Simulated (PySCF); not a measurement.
# C2N2Na at 6 levels of theory: results, times and hardware

C2N2Na has 5 atoms, and is taken here with a charge of +1 and with spin multiplicity 1. A run at the PBE0-D3(BJ)/def2-TZVP level (156 basis functions) needed 2.7 s in PySCF, on 1 thread of an Arm Neoverse V2. Every run below took under ten seconds.

Neighbour distances: Na–N 2.33 Å, C–N 1.16 Å, C–C 1.38 Å. Single points, run with PySCF 2.14.0 (with in-house routines). Settings: def2-TZVP (156 functions); density fitting. Each run used 1 thread of an Arm Neoverse V2.

| Method | Energy (hartree) | HOMO–LUMO gap (eV) | Wall time |
| --- | --- | --- | --- |
| LDA | −345.42334 | 5.54 | 5.1 s |
| PBE-D3(BJ) | −347.51112 | 5.56 | 5.7 s |
| TPSS-D3(BJ) | −347.88987 | 5.72 | 9.1 s |
| LC-ωPBE | −347.61815 | 12.99 | 6.2 s |
| PBE0-D3(BJ) | −347.51581 | 7.85 | 2.7 s |
| ωB97X-D3(BJ) | −347.89988 | 12.48 | 3.1 s |

On like hardware and at like settings, ωB97X-D3(BJ) took about 0.53 times as long as PBE-D3(BJ). A ratio under one can come from fewer iterations or a quieter host. No ratio to PBE-D3(BJ) is drawn for TPSS-D3(BJ) or PBE0-D3(BJ), because of different settings or a very short run.

Times are wall-clock times, each measured once on a host shared with other jobs, which makes it rough. Results belong to these settings; their convergence is not shown here.
